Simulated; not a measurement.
# How long does r²SCAN take for NbSbO3?

The system is a crystal of composition NbSbO3. A run at the r²SCAN level (10 atoms, 10×10×4 k mesh) needed 45 s, on 1 thread of an Intel Xeon 6975P-C (Granite Rapids). Every run below took under five minutes.

Cell: 10 atoms, space group Cmcm, edges of 7.012, 7.012 and 7.376 Å, angles of 90°, 90° and 154.8°, 15.46 Å³ per atom. Single points with forces and stress, run with an electronic-structure code. Settings: a 10×10×4 k mesh; no spin polarisation. Each one ran with 1 thread of an Intel Xeon 6975P-C (Granite Rapids).

| Method | Basis | Gap (eV) | Pressure (GPa) | Largest force (eV/Å) | Wall time | Notes |
| --- | --- | --- | --- | --- | --- | --- |
| PBE | PAW, 420 eV | none | 0.0 | 0.002 | 2.3 min | also bands on a path, DOS, Bader charges and populations |
| r²SCAN | PAW, 500 eV | none | −3.5 | 0.409 | 45 s |  |

No cost ratio is given, since the runs differ in settings.

The r²SCAN run was launched with `dft run input.yaml --threads 1 --pin off --max-ram 2560MiB --backend cpu --events-out ev --progress --plain --runs-dir out`.

Times are wall-clock times, each measured once on a host shared with other jobs, which makes it rough. The times of the program are those of a development build of December 2026. The results hold for the settings shown, and need not be converged.
